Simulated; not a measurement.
# The cost of calculations on SiN2H2F2

SiN2H2F2 (SMILES F[Si]1(F)NN1) has 7 atoms, and is taken here as neutral and with spin multiplicity 1. A run at the MP2/def2-TZVPP level (194 basis functions) took 2.6 s, on 1 thread of an AMD EPYC 9R45 (Zen 5). Every run below took under ten seconds.

Neighbour distances: Si–F 1.62 Å, Si–N 1.72 Å, N–N 1.69 Å, N–H 1.03 Å. Single points, run with an electronic-structure code. Each run used 1 thread of an AMD EPYC 9R45 (Zen 5).
- PBE0 (def2-TZVPD, 215 functions; also forces): 5.4 s; energy −599.68206 hartree, HOMO–LUMO gap 7.40 eV, dipole 0.50 D
- MP2 (def2-TZVPP, 194 functions; 9 frozen orbitals): 2.6 s; energy −599.12751 hartree, correlation energy −1.03100 hartree
- CCSD(T) (def2-SVP, 84 functions; 9 frozen orbitals): 3.9 s; energy −598.41806 hartree, correlation energy −0.83872 hartree

No ratio to PBE0/def2-TZVPD is drawn for MP2/def2-TZVPP or CCSD(T)/def2-SVP, since the runs differ in settings.

Another geometry was used too. Neighbour distances: Si–F 1.58 Å, Si–N 1.71 Å, N–N 1.54 Å, N–H 1.01 Å. Single point, run with an electronic-structure code. Settings: def2-SVP (84 functions); no search from other starts. r²SCAN-D4 took 1.0 s on 1 thread of an AMD EPYC 9R45 (Zen 5). Result: energy −599.44497 hartree.

The MP2/def2-TZVPP run was launched with `dft run input.yaml --threads 1 --pin off --max-ram 2610MiB --events-out events.jsonl --progress --plain --runs-dir runs`.

Times are wall-clock times, each measured once on a shared host, where other jobs can slow it. The program was a development build of December 2026, and later builds may differ in speed. Unless noted, its times include a search for a lower state from other starts. The results hold for the settings shown, and need not be converged.
